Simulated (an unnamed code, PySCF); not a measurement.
# The cost of calculations on C4H3O2

C4H3O2 (SMILES CC#CC(=O)[O-]) has 9 atoms, and is taken here with a charge of −1 and with spin multiplicity 1. A run at the CCSD(T)/def2-SVPD level (150 basis functions) needed 12 s in the unnamed code, on 4 threads of an Intel Xeon Platinum 8375C (Ice Lake).

Neighbour distances: C–O 1.25 Å, C–C 1.22 to 1.50 Å, C–H 1.10 Å. Single points, computed with the unnamed code. Each one ran with 4 threads of an Intel Xeon Platinum 8375C (Ice Lake).
- MP2 (def2-TZVPPD, 279 functions; 6 frozen orbitals): 4.8 s; energy −304.14866 hartree, correlation energy −1.10680 hartree
- CCSD(T) (def2-SVPD, 150 functions; 6 frozen orbitals): 12 s; energy −303.69537 hartree, correlation energy −0.99146 hartree

No cost ratio is given, since the runs differ in settings.

Another geometry was used too. Neighbour distances: C–O 1.22 to 1.25 Å, C–C 1.18 to 1.59 Å, C–H 1.08 to 1.14 Å. TDDFT calculation with polarisability and fields on a grid, run with PySCF 2.14.0 (with in-house routines). Settings: def2-SVPD (150 functions); density fitting; B3LYP (5 singlets and 2 triplets). Result: lowest singlet excitation 4.34 eV, HOMO–LUMO gap 4.95 eV.

Another geometry was used too. Neighbour distances: C–O 1.24 Å, C–C 1.20 to 1.52 Å, C–H 1.09 Å. Single point, computed with the unnamed code. Settings: def2-SVPD (150 functions); no search from other starts. r²SCAN-D4 took 0.83 s on 4 threads of an Intel Xeon Platinum 8375C (Ice Lake). Result: energy −304.30374 hartree.

The CCSD(T)/def2-SVPD run was launched with `dft run input.yaml --threads 4 --pin off --max-ram 7830MiB --events-out events.jsonl --progress --plain --runs-dir runs`.

Each time is the wall time of a single run on a shared host, where other jobs can slow it. The times of the unnamed code are those of a development build of December 2026. Unless noted, its times include a search for a lower state from other starts. The results hold for the settings shown, and need not be converged.
